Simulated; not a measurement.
# How long does r²SCAN take for PdBi2O4?

The system is a crystal of composition PdBi2O4. A relaxation of cell and atoms at the r²SCAN level (14 atoms, 6×6×6 k mesh) took 10 min, on 4 threads of an Arm Neoverse N1.

Starting cell: 14 atoms, space group I4cm, edges of 6.775 Å, angles of 101°, 101° and 128.3°, 15.69 Å³ per atom. Relaxation of cell and atoms, run with an electronic-structure code. Settings: plane waves to 500 eV with PAW (an earlier set); a 6×6×6 k mesh; no spin polarisation. r²SCAN took 10 min on 4 threads of an Arm Neoverse N1. Result: relaxed volume 16.51 Å³/atom, no gap.

Starting cell: 14 atoms, space group I4cm, edges of 5.898, 6.763 and 6.763 Å, angles of 101°, 115.9° and 64.1°, 15.60 Å³ per atom. Relaxation of cell and atoms, run with an electronic-structure code. Further output: DOS, Bader charges, populations and fields on a grid. Settings: plane waves to 420 eV with PAW; a 5×5×5 k mesh; no spin polarisation; started from an earlier run. PBE took 5.4 min on 2 threads of an Arm Neoverse V2. Result: relaxed volume 17.16 Å³/atom, no gap.

The r²SCAN run was launched with `dft run input.yaml --threads 4 --pin off --max-ram 10240MiB --backend cpu --events-out ev --progress --plain --runs-dir out`.

Each time is the wall time of a single run on a host shared with other jobs, which makes it rough. The times of the program are those of a development build of December 2026. Results belong to these settings; their convergence is not shown here.
